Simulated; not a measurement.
# Al2B: results and run times by method

Al2B has 3 atoms, and is taken here as neutral and with spin multiplicity 6, which need not be its ground state. A run at the CCSD(T)/def2-QZVPP level (197 basis functions) needed 38 s, on 4 threads of an Arm Neoverse V1.

Neighbour distances: Al–Al 2.73 Å, Al–B 2.01 Å. Single points, run with an electronic-structure code. Settings: unrestricted.

| Method | Basis | Energy (hartree) | Correlation energy (hartree) | Wall time | Hardware | Notes |
| --- | --- | --- | --- | --- | --- | --- |
| BLYP | def2-QZVPP (197 functions) | −509.47999 | – | 33 s | 1 thread, Arm Neoverse V1 |  |
| PBE | def2-QZVPP (197 functions) | −509.17774 | – | 28 s | 1 thread, Arm Neoverse V1 |  |
| B97M-V | def2-QZVPP (197 functions) | −509.37558 | – | 85 s | 1 thread, Arm Neoverse V1 |  |
| r²SCAN | def2-QZVPP (197 functions) | −509.42057 | – | 78 s | 1 thread, Arm Neoverse V1 |  |
| HF | def2-QZVPP (197 functions) | −508.34846 | – | 31 s | 1 thread, Arm Neoverse V1 |  |
| B3LYP | def2-QZVPP (197 functions) | −509.51550 | – | 22 s | 1 thread, Arm Neoverse V1 |  |
| PBE0 | def2-QZVPP (197 functions) | −509.21999 | – | 17 s | 1 thread, Arm Neoverse V1 |  |
| ωB97M-V | def2-QZVPP (197 functions) | −509.41883 | – | 38 s | 1 thread, Arm Neoverse V1 |  |
| B2PLYP | def2-QZVPP (197 functions) | −509.21114 | – | 28 s | 1 thread, Arm Neoverse V1 | 11 frozen orbitals |
| CCSD(T) | def2-TZVPP (115 functions) | −508.51638 | −0.18153 | 9.5 s | 1 × NVIDIA H100 + 2 threads, AMD EPYC 7R13 (Zen 3) | 11 frozen orbitals |
| CCSD(T) | def2-QZVPP (197 functions) | −508.53763 | −0.18916 | 38 s | 4 threads, Arm Neoverse V1 | 11 frozen orbitals |

No ratio to PBE/def2-QZVPP is drawn for the higher levels, because of different hardware or settings or searches for a lower state.

The CCSD(T)/def2-QZVPP run was launched with `dft run in.yaml --threads 4 --pin off --events-out ev --progress --plain --max-ram 9574MiB`.

Times are wall-clock times, each measured once on a host shared with other jobs, which makes it rough. Other jobs may have used the GPU too. The program was a development build of December 2026, and later builds may differ in speed. Unless noted, its times include a search for a lower state from other starts. The results hold for the settings shown, and need not be converged.
